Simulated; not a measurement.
Timings for Sr2BN2Br: PBE, HSE06 and more

The system is a crystal of composition Sr2BN2Br. A run at the HSE06 level (6 atoms, 4×4×4 k mesh) took 31 s, on 4 threads of an Arm Neoverse V1. Every run below took under five minutes.

Cell: 6 atoms, space group R-3m, edges of 9.178 Å, angles of 26°, 21.73 Å³ per atom. Single points with forces and stress, run with an electronic-structure code. Settings: no spin polarisation. Hardware for each run: 4 threads of an Arm Neoverse V1.

Method  Basis        k mesh  Gap (eV)  Pressure (GPa)  Largest force (eV/Å)  Wall time  Notes
PBE     PAW, 420 eV  6×6×6   2.46      1.1             0.363                 2.0 s
r²SCAN  PAW, 500 eV  8×8×8   2.84      0.0             0.003                 11 s       also bands on a path
HSE06   PAW, 420 eV  4×4×4   3.54      0.0             0.178                 31 s
PBE0    PAW, 420 eV  4×4×4   4.24      −0.1            0.188                 83 s       also bands on a path and fields on a grid

No ratio to PBE is drawn for r²SCAN, HSE06 or PBE0, since the runs differ in settings.

Starting cell: 6 atoms, space group R-3m, edges of 9.273 Å, angles of 25.8°, 22.14 Å³ per atom. Relaxations of cell and atoms, run with an electronic-structure code. Settings: a 6×6×6 k mesh; no spin polarisation. Each one ran with 4 threads of an Arm Neoverse V1.

Method  Basis        Relaxed volume (Å³/atom)  Gap (eV)  Wall time
PBEsol  PAW, 420 eV  21.13                     2.40      15 s
r²SCAN  PAW, 500 eV  21.73                     2.84      26 s

No ratio is drawn from the two times, since the runs differ in settings.

The HSE06 run was launched with:
    dft run input.yaml --threads 4 --pin off --max-ram 4608MiB --backend cpu --events-out ev --progress --plain --runs-dir out

Times are wall-clock times, each measured once on a host shared with other jobs, which makes it rough. The times of the program are those of a development build of December 2026. Gaps are read on the k mesh, which can miss the band edges. The results hold for the settings shown, and need not be converged.
